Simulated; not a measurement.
The cost of calculations on MgAlH2OCl

MgAlH2OCl (SMILES [OH][Mg][AlH][Cl]) has 6 atoms, and is taken here as neutral and with spin multiplicity 1. A run at the CCSD(T)/def2-TZVPP level (175 basis functions) needed 58 s, on 2 threads of an Arm Neoverse V2. Every run below took under a minute.

Neighbour distances include: Al–Cl 2.13 Å, Mg–Al 2.70 Å, Mg–O 1.76 Å, Al–H 1.59 Å. Single points, run with an electronic-structure code. Settings: def2-TZVPP (175 functions). Hardware for each run: 2 threads of an Arm Neoverse V2.

Method     Energy (hartree)  Correlation energy (hartree)  HOMO–LUMO gap (eV)  Wall time  Notes
PBE-D4     −978.76918        –                             –                   1.8 s
r²SCAN-D4  −979.17582        –                             –                   4.7 s
B3LYP-D4   −979.36544        –                             –                   2.6 s
PBE0-D4    −978.84721        –                             4.69                2.7 s
ωB97M-V    −979.22224        –                             –                   9.5 s
CCSD(T)    −977.98609        −0.76165                      –                   58 s       12 frozen orbitals

With matching settings and hardware, r²SCAN-D4 took about 2.7 times as long as PBE-D4, ωB97M-V about 5.4 times and CCSD(T) about 33 times.

The CCSD(T) run was launched with:
    dft run in.yaml --threads 2 --pin off --events-out ev --progress --plain --max-ram 4352MiB

Times are wall-clock times, each measured once on a host shared with other jobs, which makes it rough. The times of the program are those of a development build of December 2026. Unless noted, its times include a search for a lower state from other starts. Results belong to these settings; their convergence is not shown here.
